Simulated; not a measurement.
# Timings for CH2ClSi: PBE, CCSD(T) and more

CH2ClSi has 5 atoms, and is taken here as neutral and with spin multiplicity 2. A run at the CCSD(T)/def2-TZVPP level (143 basis functions) needed 37 s, on 2 threads of an AMD EPYC 7B13 (Zen 3). Every run below took under a minute.

Neighbour distances: C–Cl 1.77 Å, Si–C 1.75 Å, Cl–H 1.31 Å, Si–H 1.52 Å. Single points, computed with an electronic-structure code. Settings: def2-TZVPP (143 functions); unrestricted. Hardware for each run: 2 threads of an AMD EPYC 7B13 (Zen 3).
- PBE-D4: 2.1 s; energy −788.42789 hartree
- r²SCAN-D4: 4.9 s; energy −788.72471 hartree
- B3LYP-D4: 3.2 s; energy −788.84585 hartree
- PBE0-D4: 3.2 s; energy −788.48232 hartree
- ωB97M-V: 9.5 s; energy −788.73324 hartree
- CCSD(T) (11 frozen orbitals): 37 s; energy −787.77228 hartree, correlation energy −0.51430 hartree

No ratio to PBE-D4 is drawn for the higher levels, because of different settings or searches for a lower state. ⟨S²⟩ of the unrestricted determinant reaches 0.94, against 0.75 for a pure spin state. The T1 diagnostic reaches 0.048, so coupled cluster is less dependable here than usual.

The CCSD(T) run was launched with `dft run in.yaml --threads 2 --pin off --events-out ev --progress --plain --max-ram 4352MiB`.

Each time is the wall time of a single run on a shared host, where other jobs can slow it. The times of the program are those of a development build of December 2026. Unless noted, its times include a search for a lower state from other starts. Results belong to these settings; their convergence is not shown here.
